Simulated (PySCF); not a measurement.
# B2SiNH7O at 5 levels of theory: results, times and hardware

B2SiNH7O (SMILES BOBN[SiH3]) has 12 atoms, and is taken here as neutral and with spin multiplicity 1. An NMR calculation at the PBE0/pcSseg-2 level (285 basis functions) needed 30 s in PySCF, on 1 thread of an Arm Neoverse V1. Every run below took under five minutes.

Neighbour distances include: Si–N 1.75 Å, B–O 1.34 to 1.37 Å, B–N 1.41 Å, Si–H 1.49 Å. NMR calculations, computed with PySCF 2.14.0 (with in-house routines). Settings: pcSseg-2 (285 functions); density fitting.
- KT3: 53 s on 1 thread of an Arm Neoverse V1; mean H shielding 26.85 ppm, HOMO–LUMO gap 5.21 eV
- PBE: 72 s on 1 thread of an Arm Neoverse N1; mean H shielding 26.43 ppm, HOMO–LUMO gap 5.03 eV
- B97-2: 29 s on 1 thread of an Arm Neoverse V1; mean H shielding 26.84 ppm, HOMO–LUMO gap 7.13 eV
- PBE0: 30 s on 1 thread of an Arm Neoverse V1; mean H shielding 26.63 ppm, HOMO–LUMO gap 7.37 eV
- WP04: 30 s on 1 thread of an Arm Neoverse V1; mean H shielding 27.59 ppm, HOMO–LUMO gap 6.77 eV

At the same numerical settings on the same kind of machine, PBE0 took about 0.57 times as long as KT3. A ratio under one can come from fewer iterations or a quieter host.

Each time is the wall time of a single run on a shared host, where other jobs can slow it. The results hold for the settings shown, and need not be converged.
